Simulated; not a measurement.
# CuAl15O24 at 3 levels of theory: results, times and hardware

The system is a supercell of composition CuAl15O24 with a charge of −1 per cell. A run at the HSE06 level (40 atoms, 1×1×1 shifted k mesh) took 34 s, on one NVIDIA H100 GPU and 2 threads of an AMD EPYC 7R13 (Zen 3), building on an earlier run.

Cell: 40 atoms, edges of 5.181, 10.361 and 10.361 Å, angles of 55.3°, 8.76 Å³ per atom. Single points with forces, computed with an electronic-structure code. Settings: a 1×1×1 shifted k mesh; spin-polarised; total moment held. Hardware for each run: one NVIDIA H100 GPU and 2 threads of an AMD EPYC 7R13 (Zen 3).

| Method | Basis | Gap (eV) | Largest force (eV/Å) | Net moment (μB) | Wall time | Notes |
| --- | --- | --- | --- | --- | --- | --- |
| PBE | PAW (an earlier set), 550 eV | 0.16 | 0.032 | 1.00 | 3.0 s |  |
| r²SCAN | PAW (an earlier set), 500 eV | 0.73 | 0.282 | 1.00 | 3.4 s |  |
| HSE06 | PAW (an earlier set), 420 eV | 3.50 | 0.235 | 1.00 | 34 s | started from an earlier run; also populations, field gradients and analysis of states |

No ratio to PBE is drawn for r²SCAN or HSE06, since the runs differ in settings.

Times are wall-clock times, each measured once on a host shared with other jobs, which makes it rough. Other jobs may have used the GPU too. The times of the program are those of a development build of December 2026. With spin, its times can include a search for a lower state. Gaps lie between the cell's highest filled and lowest empty level on the k mesh. The 1×1×1 mesh is coarse, and a denser one would cost more. The results hold for the settings shown, and need not be converged.
